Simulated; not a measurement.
# CH4FGaSi: results and run times by method

CH4FGaSi (SMILES C[SiH](F)[Ga]) has 8 atoms, and is taken here as neutral and with spin multiplicity 1. A run at the CCSD(T)/def2-SVP level (98 basis functions) took 7.2 s, on 2 threads of an Arm Neoverse V1. Every run below took under ten seconds.

Neighbour distances include: Ga–Si 2.60 Å, Si–F 1.66 Å, Si–C 1.88 Å, Si–H 1.51 Å. Single points, run with an electronic-structure code. Each run used 2 threads of an Arm Neoverse V1.
- MP2 (def2-TZVPP, 208 functions; 16 frozen orbitals): 5.4 s; energy −2352.68349 hartree, correlation energy −0.74329 hartree
- CCSD(T) (def2-SVP, 98 functions; 16 frozen orbitals): 7.2 s; energy −2352.07206 hartree, correlation energy −0.66077 hartree

No ratio is drawn from the two times, since the runs differ in settings.

The CCSD(T)/def2-SVP run was launched with `dft run input.yaml --threads 2 --pin off --max-ram 4350MiB --events-out events.jsonl --progress --plain --runs-dir runs`.

Each time is the wall time of a single run on a host shared with other jobs, which makes it rough. The program was a development build of December 2026, and later builds may differ in speed. Unless noted, its times include a search for a lower state from other starts. The results hold for the settings shown, and need not be converged.
